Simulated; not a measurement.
# The cost of calculations on BAsH4

BAsH4 has 6 atoms, and is taken here with a charge of −1 and with spin multiplicity 2. A run at the r²SCAN0-D3(BJ)/def2-TZVP level (103 basis functions) needed 2.4 s, on 2 threads of an Arm Neoverse V2. Every run below took under ten seconds.

Neighbour distances: B–As 1.98 Å, As–H 1.51 Å, B–H 1.19 Å. Single point, computed with an electronic-structure code. Settings: def2-TZVP (103 functions); restricted open-shell; no search from other starts. r²SCAN0-D3(BJ) took 2.4 s on 2 threads of an Arm Neoverse V2. Result: energy −2263.06306 hartree.

Another geometry was used too. Neighbour distances: B–As 1.83 Å, As–H 1.54 to 1.72 Å, B–H 1.31 Å. No bond of normal length joins BAsH3 and H, which come within 1.51 Å. The geometry need not be a minimum. Single point with forces, run with an electronic-structure code. Settings: aug-cc-pVDZ (95 functions); unrestricted. r²SCANh-D3(BJ)-ATM took 8.0 s on 2 threads of an Arm Neoverse V2. Result: energy −2262.98614 hartree.

The r²SCAN0-D3(BJ)/def2-TZVP run was launched with `dft run in.yaml --threads 2 --pin off --events-out ev --progress --plain --max-ram 4352MiB`.

Each time is the wall time of a single run on a host shared with other jobs, which makes it rough. The times of the program are those of a development build of December 2026. Unless noted, its times include a search for a lower state from other starts. The results hold for the settings shown, and need not be converged.
